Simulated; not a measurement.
# The cost of calculations on CH5InSi2

CH5InSi2 has 9 atoms, and is taken here as neutral and with spin multiplicity 1. A run at the CCSD(T)/def2-SVP level (101 basis functions) took 5.7 s, on 2 threads of an Intel Xeon Platinum 8375C (Ice Lake).

Neighbour distances: In–C 2.28 Å, Si–C 1.71 to 1.85 Å, Si–H 1.49 to 1.50 Å. Single points, run with an electronic-structure code. Settings: core potential. Each run used 2 threads of an Intel Xeon Platinum 8375C (Ice Lake).
- PBE0 (def2-TZVPD, 224 functions; also forces): 7.5 s; energy −809.92455 hartree, HOMO–LUMO gap 4.12 eV, dipole 1.96 D
- MP2 (def2-TZVPP, 235 functions; 15 frozen orbitals): 6.3 s; energy −808.53154 hartree, correlation energy −0.68408 hartree
- CCSD(T) (def2-SVP, 101 functions; 15 frozen orbitals): 5.7 s; energy −808.06799 hartree, correlation energy −0.47375 hartree

No ratio to PBE0/def2-TZVPD is drawn for MP2/def2-TZVPP or CCSD(T)/def2-SVP, since the runs differ in settings.

Another geometry was used too. Neighbour distances: In–C 2.33 Å, Si–C 1.76 to 1.87 Å, Si–H 1.47 to 1.52 Å. Single point, computed with an electronic-structure code. Settings: def2-SVP (101 functions); no search from other starts; core potential. r²SCAN-D4 took 1.4 s on 2 threads of an Intel Xeon Platinum 8375C (Ice Lake). Result: energy −809.95741 hartree, HOMO–LUMO gap 2.77 eV.

The CCSD(T)/def2-SVP run was launched with `dft run input.yaml --threads 2 --pin off --max-ram 4350MiB --events-out events.jsonl --progress --plain --runs-dir runs`.

Times are wall-clock times, each measured once on a shared host, where other jobs can slow it. The program was a development build of December 2026, and later builds may differ in speed. Unless noted, its times include a search for a lower state from other starts. The results hold for the settings shown, and need not be converged.
